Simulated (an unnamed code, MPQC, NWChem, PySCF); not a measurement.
PH2F at 21 levels of theory: results, times and hardware

PH2F (SMILES FP) has 4 atoms, and is taken here as neutral and with spin multiplicity 1.

Neighbour distances: P–F 1.63 Å, P–H 1.41 Å. Single points, run with the unnamed code. Settings: STO-3G (16 functions). Each run used 1 thread of an Arm Neoverse V2.

Method    Energy (hartree)  Correlation energy (hartree)  Wall time  Notes
PBE       −436.76659        –                             0.60 s
SVWN5     −435.06822        –                             0.42 s
r²SCAN    −436.99820        –                             1.6 s
HF        −436.08543        –                             0.06 s
HSE06     −436.82724        –                             0.81 s
PBE0      −436.83733        –                             0.62 s
ωB97M-V   −437.07445        –                             9.9 s
B2PLYP    −436.77616        –                             0.78 s     6 frozen orbitals
MP2       −436.13754        −0.05211                      0.08 s     6 frozen orbitals
RPA@PBE   −436.20395        −0.13643                      0.91 s     6 frozen orbitals
CCSD(T)   −436.16111        −0.07568                      0.10 s     6 frozen orbitals
CCSDT     −436.16142        −0.07599                      0.14 s     6 frozen orbitals
CCSDT(Q)  −436.16145        −0.07601                      0.16 s     6 frozen orbitals
CCSDTQ    −436.16143        −0.07600                      1.9 s      6 frozen orbitals
full CI   −436.16143        –                             0.22 s     6 frozen orbitals

At the same numerical settings on the same kind of machine, ωB97M-V took about 6.4 times as long as r²SCAN. No ratio to r²SCAN is drawn for the other higher levels, because of different settings or a very short run. CCSDTQ lies 0.32 millihartree below CCSD(T).

The geometry is the same as above. Single points, run with PySCF 2.14.0.

Method      Basis                      Energy (hartree)  Correlation energy (hartree)  HOMO–LUMO gap (eV)  Dipole (D)  Hardware                                             Notes
PBE         STO-3G (16 functions)      −436.76659        –                             6.70                0.57        1 thread, Arm Neoverse V2
r²SCAN      STO-3G (16 functions)      −436.99821        –                             7.55                0.66        1 thread, Arm Neoverse V2
B3LYP       STO-3G (16 functions)      −437.03916        –                             9.46                0.67        1 thread, Arm Neoverse V2
B2PLYP      STO-3G (16 functions)      −436.77616        –                             –                   –           1 thread, Arm Neoverse V2                            6 frozen orbitals
MP2         STO-3G (16 functions)      −436.13754        −0.05211                      –                   –           1 thread, Arm Neoverse V2                            6 frozen orbitals
CISD        STO-3G (16 functions)      −436.15801        −0.07258                      –                   –           1 thread, Arm Neoverse V2                            6 frozen orbitals
G₀W₀@rSCAN  def2-mTZVP (47 functions)  –                 –                             12.16               –           1 thread, Intel Xeon Platinum 8259CL (Cascade Lake)  sfX2C
CCSD(T)     STO-3G (16 functions)      −436.16111        −0.07568                      –                   –           1 thread, Arm Neoverse V2                            6 frozen orbitals
CCSDT       STO-3G (16 functions)      −436.16142        −0.07599                      –                   –           1 thread, Arm Neoverse V2                            6 frozen orbitals

No ratio to PBE/STO-3G is drawn for the higher levels, because of different hardware or settings or a very short run. The GW gap is that between quasiparticle levels. CCSDT/STO-3G lies 0.31 millihartree below CCSD(T)/STO-3G.

The geometry is the same as above. Single points, computed with NWChem 7.3.0.

Method    Basis                     Energy (hartree)  Correlation energy (hartree)  HOMO–LUMO gap (eV)  Dipole (D)  Hardware                                       Notes
Slater    cc-pVDZ (42 functions)    −438.55809        –                             4.72                1.38        1 thread, AMD EPYC 9R45 (Zen 5)                also forces
r²SCAN-L  6-311G                    −442.51417        –                             –                   –           1 thread, AMD EPYC 9R45 (Zen 5)                also forces
B3LYP     6-31+G* (44 functions)    −442.39951        –                             6.51                1.82        1 thread, Intel Xeon 6975P-C (Granite Rapids)  also forces
B2PLYP    def2-TZVP (80 functions)  −442.27773        –                             –                   –           1 thread, Intel Xeon 6975P-C (Granite Rapids)  6 frozen orbitals
MP2       6-31G (26 functions)      −441.41239        −0.18064                      –                   –           1 thread, Intel Xeon 6975P-C (Granite Rapids)  6 frozen orbitals; also forces

No ratio to Slater/cc-pVDZ is drawn for the higher levels, since the runs differ in hardware or settings.

The geometry is the same as above. Single points, run with MPQC 2.3.1. Settings: started from an earlier run.

Method  Basis                           Energy (hartree)  Correlation energy (hartree)  HOMO–LUMO gap (eV)  Hardware                                                Notes
Xalpha  MINI (Huzinaga) (16 functions)  −437.58648        –                             5.07                1 thread, Intel Xeon at 2.5 GHz (Skylake/Cascade Lake)
HF      def2-SVP (42 functions)         −441.14946        –                             14.57               1 thread, Arm Neoverse V1                               also forces
PBE0    def2-SVP (42 functions)         −441.97487        –                             7.51                1 thread, Arm Neoverse V1                               also forces
MP2     6-31G (26 functions)            −441.41239        −0.18064                      –                   1 thread, Arm Neoverse V1                               6 frozen orbitals; also forces

No ratio to Xalpha is drawn for PBE0/def2-SVP or MP2/6-31G, since the runs differ in hardware and settings.

The G₀W₀@rSCAN/def2-mTZVP run was launched with:
    OMP_NUM_THREADS=1 python job.py

Times are wall-clock times, each measured once on a host shared with other jobs, which makes it rough. The unnamed code was a development build of December 2026, and later builds may differ in speed. Unless noted, its times include a search for a lower state from other starts. Results belong to these settings; their convergence is not shown here.
